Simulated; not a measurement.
C2H8Be2 at 3 levels of theory: results, times and hardware

C2H8Be2 has 12 atoms, and is taken here with a charge of +1 and with spin multiplicity 2. A run at the PBE0-D4/def2-TZVP level (148 basis functions) finished in 3.4 s, on 2 threads of an Arm Neoverse V1, building on an earlier run. Every run below took under ten seconds.

Neighbour distances: Be–C 1.69 Å, Be–Be 2.02 Å, C–H 1.10 to 1.11 Å, Be–H 1.49 Å. Single points, run with an electronic-structure code. Settings: def2-TZVP (148 functions); unrestricted; no search from other starts; started from an earlier run. Each run used 2 threads of an Arm Neoverse V1.

Method     Energy (hartree)  Wall time
PBE-D4     −110.01071        2.8 s
r²SCAN-D4  −110.12217        6.0 s
PBE0-D4    −110.02923        3.4 s

No ratio to PBE-D4 is drawn for r²SCAN-D4 or PBE0-D4, because of a start from an earlier run.

The PBE0-D4 run was launched with:
    dft run in.yaml --threads 2 --pin off --events-out ev --progress --plain --max-ram 4352MiB

Each time is the wall time of a single run on a shared host, where other jobs can slow it. The program was a development build of December 2026, and later builds may differ in speed. The results hold for the settings shown, and need not be converged.
